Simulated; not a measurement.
The cost of calculations on ZrN3

ZrN3 has 4 atoms, and is taken here with a charge of +1 and with spin multiplicity 5, which need not be its ground state. A run at the CCSDT(Q)/def2-SVP level (73 basis functions) needed 98 s, on one NVIDIA H100 GPU and 2 threads of an AMD EPYC 7R13 (Zen 3). Every run below took under five minutes.

Neighbour distances: Zr–N 1.82 to 2.06 Å. Single points, computed with an electronic-structure code. Settings: def2-SVP (73 functions); unrestricted; core potential.

Method    Energy (hartree)  Correlation energy (hartree)  Wall time  Hardware                                            Notes
PBE       −210.36791        –                             69 s       1 thread, AMD EPYC 7R13 (Zen 3)
r²SCAN    −210.47774        –                             2.4 min    1 thread, AMD EPYC 7R13 (Zen 3)                     also forces
HF        −209.23503        –                             26 s       1 thread, AMD EPYC 7R13 (Zen 3)
B3LYP     −210.53763        –                             52 s       1 thread, AMD EPYC 7R13 (Zen 3)
HSE06     −210.31444        –                             47 s       1 thread, AMD EPYC 7R13 (Zen 3)
ωB97M-V   −210.37375        –                             3.2 min    1 thread, AMD EPYC 7R13 (Zen 3)                     also forces
B2PLYP    −210.21120        –                             74 s       1 thread, AMD EPYC 7R13 (Zen 3)                     7 frozen orbitals
RPA@PBE   −209.91527        −0.80829                      91 s       1 thread, AMD EPYC 7R13 (Zen 3)                     7 frozen orbitals
CCSDT(Q)  −209.71364        −0.47861                      98 s       1 × NVIDIA H100 + 2 threads, AMD EPYC 7R13 (Zen 3)  7 frozen orbitals

No ratio to PBE is drawn for the higher levels, because of different hardware or settings or searches for a lower state. ⟨S²⟩ of the unrestricted determinant reaches 7.80, against 6.00 for a pure spin state. The T1 diagnostic reaches 0.087, so coupled cluster is less dependable here than usual.

The CCSDT(Q) run was launched with:
    dft run in.yaml --threads 2 --pin off --events-out ev --progress --plain --max-ram 24576MiB --backend cuda --devices 0, --max-vram 18GiB

Times are wall-clock times, each measured once on a shared host, where other jobs can slow it. Other jobs may have used the GPU too. The program was a development build of December 2026, and later builds may differ in speed. Unless noted, its times include a search for a lower state from other starts. The results hold for the settings shown, and need not be converged.
